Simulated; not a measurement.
# Timings for TlGaF6: PBE, HSE06 and more

The system is a crystal of composition TlGaF6. A run at the HSE06 level (8 atoms, 4×4×4 k mesh) needed 73 s, on 4 threads of an Arm Neoverse V2.

Cell: 8 atoms, space group R-3, edges of 5.562 Å, angles of 54.7°, 13.32 Å³ per atom. Single points with forces, stress and bands on a path, run with an electronic-structure code. Settings: no spin polarisation. Each one ran with 4 threads of an Arm Neoverse V2.
- PBE (plane waves to 420 eV with PAW; 6×6×6 mesh): 4.0 s; gap 3.00 eV, pressure 5.9 GPa, largest force 0.277 eV/Å
- r²SCAN (plane waves to 500 eV with PAW; 6×6×6 mesh; also fields on a grid): 6.4 s; gap 3.62 eV, pressure 0.0 GPa, largest force 0.001 eV/Å
- HSE06 (plane waves to 420 eV with PAW; 4×4×4 mesh; also fields on a grid): 73 s; gap 5.00 eV, pressure 0.4 GPa, largest force 0.167 eV/Å
- PBE0 (plane waves to 420 eV with PAW; 4×4×4 mesh): 69 s; gap 5.76 eV, pressure 0.3 GPa, largest force 0.169 eV/Å

No ratio to PBE is drawn for r²SCAN, HSE06 or PBE0, since the runs differ in settings.

Starting cell: 8 atoms, space group R-3, edges of 5.180, 5.176 and 5.571 Å, angles of 62.3°, 90° and 60°, 13.65 Å³ per atom. Relaxation of cell and atoms, run with an electronic-structure code. Settings: plane waves to 500 eV with PAW; a 6×6×6 k mesh; no spin polarisation. r²SCAN+rVV10 took 90 s on 4 threads of an Arm Neoverse V2. Result: relaxed volume 12.80 Å³/atom, gap 3.61 eV.

The HSE06 run was launched with `dft run input.yaml --threads 4 --pin off --max-ram 5529MiB --backend cpu --events-out ev --progress --plain --runs-dir out`.

Each time is the wall time of a single run on a shared host, where other jobs can slow it. The program was a development build of December 2026, and later builds may differ in speed. Gaps are read on the k mesh, which can miss the band edges. Results belong to these settings; their convergence is not shown here.
